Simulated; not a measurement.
# What r²SCAN and PBE0 cost for C4H6BClO2

C4H6BClO2 (SMILES C[B-]1(Cl)OC=CC=[O+]1) has 14 atoms, and is taken here as neutral and with spin multiplicity 3, which need not be its ground state. A run at the PBE0/def2-SVPD level (221 basis functions) took 9.6 s, on 4 threads of an Arm Neoverse V2. Every run below took under ten seconds.

Neighbour distances include: B–Cl 1.86 Å, C–O 1.29 Å, B–O 1.54 Å, C–C 1.40 Å. Single point, run with an electronic-structure code. Settings: def2-SVPD (221 functions); unrestricted. PBE0 took 9.6 s on 4 threads of an Arm Neoverse V2. Result: energy −790.63582 hartree.

Another geometry was used too. Neighbour distances include: B–Cl 1.86 Å, C–O 1.27 Å, B–O 1.52 Å, C–C 1.39 Å. Single point, computed with an electronic-structure code. Settings: def2-SVP (146 functions); unrestricted; no search from other starts. r²SCAN-D4 took 4.2 s on 4 threads of an Arm Neoverse V2. Result: energy −790.93301 hartree.

The PBE0/def2-SVPD run was launched with `dft run input.yaml --threads 4 --pin off --max-ram 7830MiB --events-out events.jsonl --progress --plain --runs-dir runs`.

Times are wall-clock times, each measured once on a host shared with other jobs, which makes it rough. The times of the program are those of a development build of December 2026. Unless noted, its times include a search for a lower state from other starts. Results belong to these settings; their convergence is not shown here.
